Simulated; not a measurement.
# Hf36N: results and run times by method

The system is a supercell of composition Hf36N. A run at the r²SCAN level (37 atoms, 2×2×2 k mesh) needed 6.7 s, on one NVIDIA H100 GPU and 2 threads of an AMD EPYC 7R13 (Zen 3). Every run below took under a minute.

Cell: 37 atoms, edges of 9.617, 9.617 and 10.122 Å, angles of 90°, 90° and 120°, 21.91 Å³ per atom. Single points with forces, computed with an electronic-structure code. Settings: a 2×2×2 k mesh; no spin polarisation. Hardware for each run: one NVIDIA H100 GPU and 2 threads of an AMD EPYC 7R13 (Zen 3).
- LDA (plane waves to 420 eV with PAW (an earlier set)): 13 s; no gap, largest force 0.256 eV/Å
- PBEsol (plane waves to 420 eV with PAW (an earlier set)): 6.4 s; no gap, largest force 0.150 eV/Å
- r²SCAN (plane waves to 500 eV with PAW (an earlier set)): 6.7 s; no gap, largest force 0.098 eV/Å

No ratio to LDA is drawn for r²SCAN, since the runs differ in settings.

Each time is the wall time of a single run on a shared host, where other jobs can slow it. Other jobs may have used the GPU too. The program was a development build of December 2026, and later builds may differ in speed. The results hold for the settings shown, and need not be converged.
